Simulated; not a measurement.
How long does r²SCAN take for Ga3Sn?

The system is a crystal of composition Ga3Sn. A relaxation of cell and atoms at the r²SCAN level (4 atoms, 10×10×10 k mesh) needed 80 s, on 1 thread of a virtual AMD Turin (Zen 5). Every run below took under five minutes.

Starting cell: 4 atoms, space group Pm-3m, edges of 4.375 Å, angles of 90°, 20.94 Å³ per atom. Relaxations of cell and atoms, run with an electronic-structure code. Settings: a 10×10×10 k mesh; no spin polarisation.

Method  Basis        Relaxed volume (Å³/atom)  Gap (eV)  Wall time  Hardware
PBE     PAW, 420 eV  21.52                     none      34 s       1 thread, Arm Neoverse V1
r²SCAN  PAW, 500 eV  20.57                     none      80 s       1 thread, virtual AMD Turin (Zen 5)

No ratio is drawn from the two times, since the runs differ in hardware and settings.

The r²SCAN run was launched with:
    dft run input.yaml --threads 1 --pin off --max-ram 3072MiB --backend cpu --events-out ev --progress --plain --runs-dir out

Times are wall-clock times, each measured once on a shared host, where other jobs can slow it. The times of the program are those of a development build of December 2026. The results hold for the settings shown, and need not be converged.
